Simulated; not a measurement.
# Timings for AlN2F: PBE and r²SCAN

The system is a crystal of composition AlN2F. A run at the r²SCAN level (8 atoms, 8×8×8 k mesh) took 30 s, on 1 thread of an Arm Neoverse V2. Every run below took under five minutes.

Cell: 8 atoms, space group Imma, edges of 4.767 Å, angles of 109.7°, 99.9° and 119.3°, 10.12 Å³ per atom. Single points with forces and stress, run with an electronic-structure code. Settings: an 8×8×8 k mesh; no spin polarisation. Each one ran with 1 thread of an Arm Neoverse V2.

| Method | Basis | Gap (eV) | Pressure (GPa) | Largest force (eV/Å) | Wall time | Notes |
| --- | --- | --- | --- | --- | --- | --- |
| PBE | PAW, 420 eV | none | 0.0 | 0.002 | 1.9 min | also bands on a path, DOS, Bader charges, populations and fields on a grid |
| r²SCAN | PAW, 500 eV | none | −5.3 | 0.268 | 30 s |  |

No ratio is drawn from the two times, since the runs differ in settings.

The r²SCAN run was launched with `dft run input.yaml --threads 1 --pin off --max-ram 2560MiB --backend cpu --events-out ev --progress --plain --runs-dir out`.

Times are wall-clock times, each measured once on a host shared with other jobs, which makes it rough. The program was a development build of December 2026, and later builds may differ in speed. Results belong to these settings; their convergence is not shown here.
